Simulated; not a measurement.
# AlBSiH5Cl at 2 levels of theory: results, times and hardware

AlBSiH5Cl has 9 atoms, and is taken here as neutral and with spin multiplicity 1. A run at the r²SCAN-D4/def2-SVP level (93 basis functions) took 1.7 s, on 2 threads of an Intel Xeon Platinum 8259CL (Cascade Lake).

Neighbour distances include: Al–Cl 2.05 Å, Al–Si 2.42 Å, Al–B 2.06 Å, Si–H 1.49 Å. Single points, computed with an electronic-structure code. Each run used 2 threads of an Intel Xeon Platinum 8259CL (Cascade Lake).
- r²SCAN-D4 (def2-SVP, 93 functions; no search from other starts): 1.7 s; energy −1019.51301 hartree, HOMO–LUMO gap 1.52 eV
- HF (STO-3G, 37 functions): 0.26 s; energy −1006.46387 hartree

No cost ratio is given, since the runs differ in settings.

The r²SCAN-D4/def2-SVP run was launched with `dft run input.yaml --threads 2 --pin off --max-ram 4350MiB --events-out events.jsonl --progress --plain --runs-dir runs`.

Times are wall-clock times, each measured once on a host shared with other jobs, which makes it rough. The program was a development build of December 2026, and later builds may differ in speed. Unless noted, its times include a search for a lower state from other starts. The results hold for the settings shown, and need not be converged.
